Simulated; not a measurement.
What HF and r²SCAN cost for CH6BeSn

CH6BeSn has 9 atoms, and is taken here as neutral and with spin multiplicity 1. A run at the r²SCAN-D4/def2-SVP level (79 basis functions) finished in 2.5 s, on 1 thread of an Arm Neoverse V2. Every run below took under ten seconds.

Neighbour distances include: Sn–C 2.23 Å, Be–C 1.71 Å, Sn–H 1.84 Å, C–H 1.09 Å. No bond of normal length joins CH4BeSn, H and H, which come within 0.79 Å. Single points, computed with an electronic-structure code. Each one ran with 1 thread of an Arm Neoverse V2.

Method     Basis                    Energy (hartree)  Wall time  Notes
r²SCAN-D4  def2-SVP (79 functions)  −270.66490        2.5 s      no search from other starts; core potential
HF         STO-3G (43 functions)    −6018.51130       0.52 s

No ratio is drawn from the two times, since the runs differ in settings.

The r²SCAN-D4/def2-SVP run was launched with:
    dft run input.yaml --threads 1 --pin off --max-ram 2610MiB --events-out events.jsonl --progress --plain --runs-dir runs

Each time is the wall time of a single run on a host shared with other jobs, which makes it rough. The times of the program are those of a development build of December 2026. Unless noted, its times include a search for a lower state from other starts. Results belong to these settings; their convergence is not shown here.
